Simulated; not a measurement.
How long does CCSD(T) take for GeSiH4OF?

GeSiH4OF (SMILES [F][GeH][O][SiH3]) has 8 atoms, and is taken here as neutral and with spin multiplicity 2. A run at the CCSD(T)/def2-TZVPP level (208 basis functions) needed 3.3 min, on 4 threads of an Intel Xeon Platinum 8488C (Sapphire Rapids). Every run below took under five minutes.

Neighbour distances include: Ge–F 1.75 Å, Ge–O 1.76 Å, Si–O 1.65 Å, Ge–H 1.56 Å. Single points, run with an electronic-structure code. Settings: unrestricted. Each run used 4 threads of an Intel Xeon Platinum 8488C (Sapphire Rapids).

Method      Basis                       Energy (hartree)  Correlation energy (hartree)  Dipole (D)  Wall time  Notes
LDA         def2-TZVPP (208 functions)  −2538.59147       –                             –           1.1 s
revPBE-D4   def2-TZVPP (208 functions)  −2543.84538       –                             –           1.7 s
B97M-V      def2-TZVPP (208 functions)  −2543.59251       –                             –           6.0 s
r²SCAN-D4   def2-TZVPP (208 functions)  −2544.00469       –                             1.52        3.9 s      also forces
HF          cc-pVTZ (193 functions)     −2541.12916       –                             –           5.5 s      no search from other starts
HSE06-D4    def2-TZVPP (208 functions)  −2543.54037       –                             –           3.4 s
PBE0-D4     def2-TZVPP (208 functions)  −2543.55411       –                             –           3.0 s
r²SCANh-D4  def2-TZVPP (208 functions)  −2543.98446       –                             –           4.5 s
B2PLYP      def2-TZVPP (208 functions)  −2543.52711       –                             –           4.3 s      16 frozen orbitals
MP2         def2-QZVPP (393 functions)  −2542.31715       −1.15526                      –           17 s       16 frozen orbitals
RPA@PBE     def2-TZVPP (208 functions)  −2542.37002       −1.35101                      –           4.6 s      16 frozen orbitals
CCSD(T)     def2-TZVPP (208 functions)  −2541.99282       −0.89184                      –           3.3 min    16 frozen orbitals

No ratio to LDA/def2-TZVPP is drawn for the higher levels, because of different settings or searches for a lower state.

The CCSD(T)/def2-TZVPP run was launched with:
    dft run in.yaml --threads 4 --pin off --events-out ev --progress --plain --max-ram 10444MiB

Times are wall-clock times, each measured once on a shared host, where other jobs can slow it. The program was a development build of December 2026, and later builds may differ in speed. Unless noted, its times include a search for a lower state from other starts. The results hold for the settings shown, and need not be converged.
